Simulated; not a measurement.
# What PBE and CCSD(T) cost for CH6BClFNSi

CH6BClFNSi (SMILES CNB(F)[SiH2]Cl) has 12 atoms, and is taken here as neutral and with spin multiplicity 1. A run at the CCSD(T)/def2-TZVPP level (292 basis functions) needed 8.0 s, on one NVIDIA H100 GPU and 2 threads of an AMD EPYC 7R13 (Zen 3).

Neighbour distances include: Si–Cl 2.08 Å, B–Si 2.02 Å, B–F 1.34 Å, C–N 1.45 Å. Single points, computed with an electronic-structure code. Hardware for each run: one NVIDIA H100 GPU and 2 threads of an AMD EPYC 7R13 (Zen 3).

| Method | Basis | Energy (hartree) | Correlation energy (hartree) | HOMO–LUMO gap (eV) | Dipole (D) | Wall time | Notes |
| --- | --- | --- | --- | --- | --- | --- | --- |
| PBE-D4 | def2-TZVPP (292 functions) | −970.52461 | – | 5.56 | 2.20 | 2.2 s | also forces |
| r²SCAN-D4 | def2-TZVPP (292 functions) | −970.94795 | – | 6.04 | 2.15 | 3.2 s | also forces |
| PBE0-D4 | def2-TZVPP (292 functions) | −970.60734 | – | 7.79 | – | 3.2 s |  |
| ωB97M-V | def2-TZVPP (292 functions) | −970.99064 | – | 11.94 | 2.05 | 8.0 s | also forces |
| ωB97X-V | def2-TZVPP (292 functions) | −970.93557 | – | 12.34 | – | 5.5 s |  |
| B2PLYP | def2-TZVPP (292 functions) | −970.70638 | – | – | – | 3.9 s | 14 frozen orbitals |
| MP2 | def2-QZVPP (548 functions) | −969.78972 | −1.12389 | – | – | 4.9 s | 14 frozen orbitals |
| CCSD(T) | def2-TZVPP (292 functions) | −969.76890 | −1.13480 | – | – | 8.0 s | 14 frozen orbitals |

No ratio to PBE-D4/def2-TZVPP is drawn for the higher levels, because of different settings or a GPU on a shared host.

The CCSD(T)/def2-TZVPP run was launched with `dft run in.yaml --threads 2 --pin off --events-out ev --progress --plain --max-ram 20480MiB --backend cuda --devices 0, --max-vram 18GiB`.

Times are wall-clock times, each measured once on a shared host, where other jobs can slow it. Other jobs may have used the GPU too. The times of the program are those of a development build of December 2026. Unless noted, its times include a search for a lower state from other starts. Results belong to these settings; their convergence is not shown here.
